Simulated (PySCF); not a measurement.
# C7H5ErN2S2: results and run times by method

C7H5ErN2S2 has 17 atoms, and is taken here as neutral and with spin multiplicity 1. A run at the r²SCAN level (220 basis functions) needed 26 s in PySCF, on 4 threads of an Arm Neoverse V2, building on an earlier run. Every run below took under a minute.

Neighbour distances include: Er–N 2.18 Å, Er–C 2.61 to 2.62 Å, C–S 1.58 Å, C–N 1.20 Å. Single points with forces, computed with PySCF 2.14.0. Settings: Er lcecp-1-SVP with ECP57, C def2-SVP, H def2-SVP, N def2-SVP, S def2-SVP (220 functions); density fitting; 11 f electrons in the core, outside the multiplicity; started from an earlier run. Each one ran with 4 threads of an Arm Neoverse V2.
- M06-L: 26 s; energy −1213.50153 hartree, HOMO–LUMO gap 3.66 eV, dipole 4.25 D
- r²SCAN: 26 s; energy −1213.27534 hartree, HOMO–LUMO gap 3.32 eV, dipole 4.22 D

No ratio is drawn from the two times, because of a start from an earlier run.

The r²SCAN run was launched with `OMP_NUM_THREADS=4 python run.py`.

Each time is the wall time of a single run on a host shared with other jobs, which makes it rough. The results hold for the settings shown, and need not be converged.
